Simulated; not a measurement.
# What HF and r²SCAN cost for CH4BrFGe

CH4BrFGe has 8 atoms, and is taken here as neutral and with spin multiplicity 1. A run at the r²SCAN-D4/def2-SVP level (112 basis functions) took 6.3 s, on 2 threads of an AMD EPYC (Zen 3). Every run below took under ten seconds.

Neighbour distances include: Ge–Br 2.88 Å, C–Br 1.94 Å, Ge–F 1.84 Å, Ge–H 1.69 Å. Single points, computed with an electronic-structure code. Each run used 2 threads of an AMD EPYC (Zen 3).
- r²SCAN-D4 (def2-SVP, 112 functions; no search from other starts): 6.3 s; energy −4790.75552 hartree
- HF (STO-3G, 50 functions): 2.3 s; energy −4734.12308 hartree

No ratio is drawn from the two times, since the runs differ in settings. A busy host probably lengthened the run of HF/STO-3G.

The r²SCAN-D4/def2-SVP run was launched with `dft run input.yaml --threads 2 --pin off --max-ram 4350MiB --events-out events.jsonl --progress --plain --runs-dir runs`.

Times are wall-clock times, each measured once on a shared host, where other jobs can slow it. The program was a development build of December 2026, and later builds may differ in speed. Unless noted, its times include a search for a lower state from other starts. The results hold for the settings shown, and need not be converged.
